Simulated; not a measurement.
# GeSi3H: results and run times by method

GeSi3H (SMILES [Si]#[Ge][Si]#[SiH]) has 5 atoms, and is taken here as neutral and with spin multiplicity 2. A run at the r²SCAN-D4/def2-SVP level (91 basis functions) needed 5.1 s, on 2 threads of an AMD EPYC 7R43 (Zen 3).

Neighbour distances: Ge–Si 2.28 to 2.30 Å, Si–Si 2.21 Å, Si–H 1.53 Å. Single points, run with an electronic-structure code. Settings: unrestricted. Each run used 2 threads of an AMD EPYC 7R43 (Zen 3).

| Method | Basis | Energy (hartree) | Wall time | Notes |
| --- | --- | --- | --- | --- |
| r²SCAN-D4 | def2-SVP (91 functions) | −2945.32857 | 5.1 s | no search from other starts |
| HF | STO-3G (46 functions) | −2908.89670 | 7.2 s |  |

No cost ratio is given, since the runs differ in settings. ⟨S²⟩ of the unrestricted determinant reaches 2.12, against 0.75 for a pure spin state.

The r²SCAN-D4/def2-SVP run was launched with `dft run input.yaml --threads 2 --pin off --max-ram 4350MiB --events-out events.jsonl --progress --plain --runs-dir runs`.

Each time is the wall time of a single run on a host shared with other jobs, which makes it rough. The times of the program are those of a development build of December 2026. Unless noted, its times include a search for a lower state from other starts. Results belong to these settings; their convergence is not shown here.
